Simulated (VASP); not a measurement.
# PtGa2S4: results and run times by method

The system is a crystal of composition PtGa2S4 with a charge of +2 per cell. A run at the r²SCAN level (7 atoms, 8×8×2 k mesh) took 12 min in VASP, with 1 MPI rank on an AMD EPYC (Zen 5).

Cell: 7 atoms, space group P-3m1, edges of 3.721, 3.721 and 12.277 Å, angles of 90°, 90° and 120°, 21.03 Å³ per atom. Single points with forces and stress, computed with VASP 6.6.1. Settings: no spin polarisation.

| Method | Basis | k mesh | Largest force (eV/Å) | Wall time | Hardware |
| --- | --- | --- | --- | --- | --- |
| RPBE | PAW (Ga_d, Pt, S), 500 eV | 6×6×2 | 3.154 | 2.0 min | 1 MPI rank, Intel Xeon |
| r²SCAN | PAW (Ga_d, Pt, S), 550 eV | 8×8×2 | 3.143 | 12 min | 1 MPI rank, AMD EPYC (Zen 5) |

No cost ratio is given, since the runs differ in hardware and settings. The forces show that the atoms are well away from equilibrium. The time of r²SCAN includes a first step with PBE, which took 2.9 min.

Each step of the r²SCAN run was launched with `mpirun -np 1 vasp_std > vasp.out`.

Times are wall-clock times, each measured once on a shared host, where other jobs can slow it. The results hold for the settings shown, and need not be converged.
